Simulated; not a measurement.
# The cost of calculations on Cs8Ca7F24

The system is a supercell of composition Cs8Ca7F24 with a charge of −2 per cell. A run at the HSE06 level (39 atoms, 1×1×1 shifted k mesh) finished in 12 s, on one NVIDIA GB300 GPU and 8 threads of an Arm Neoverse V2.

Cell: 39 atoms, edges of 8.989 Å, angles of 90°, 18.62 Å³ per atom. Single point with forces, populations and analysis of states, computed with an electronic-structure code. Settings: plane waves to 420 eV with PAW; a 1×1×1 shifted k mesh; no spin polarisation; symmetry off. HSE06 took 12 s on one NVIDIA GB300 GPU and 8 threads of an Arm Neoverse V2. Result: gap 9.23 eV, largest force 0.045 eV/Å.

Starting cell: 39 atoms, edges of 8.989 Å, angles of 90°, 18.62 Å³ per atom. Its atoms' positions may differ from those above. Relaxation of the atoms, computed with an electronic-structure code. Further output: populations. Settings: plane waves to 420 eV with PAW; a 1×1×1 shifted k mesh; no spin polarisation; symmetry off. PBEsol took 3.8 s on one NVIDIA GB300 GPU and 8 threads of an Arm Neoverse V2. Result: gap 7.03 eV.

The HSE06 run was launched with `dft run in.yaml --threads 8 --pin off --max-ram 118750MiB --runs-dir r --events-out ev --progress --plain --backend cuda --devices 0,`.

Each time is the wall time of a single run on a host shared with other jobs, which makes it rough. Other jobs may have used the GPU too. The program was a development build of December 2026, and later builds may differ in speed. Gaps lie between the cell's highest filled and lowest empty level on the k mesh. The 1×1×1 mesh is coarse, and a denser one would cost more. The results hold for the settings shown, and need not be converged.
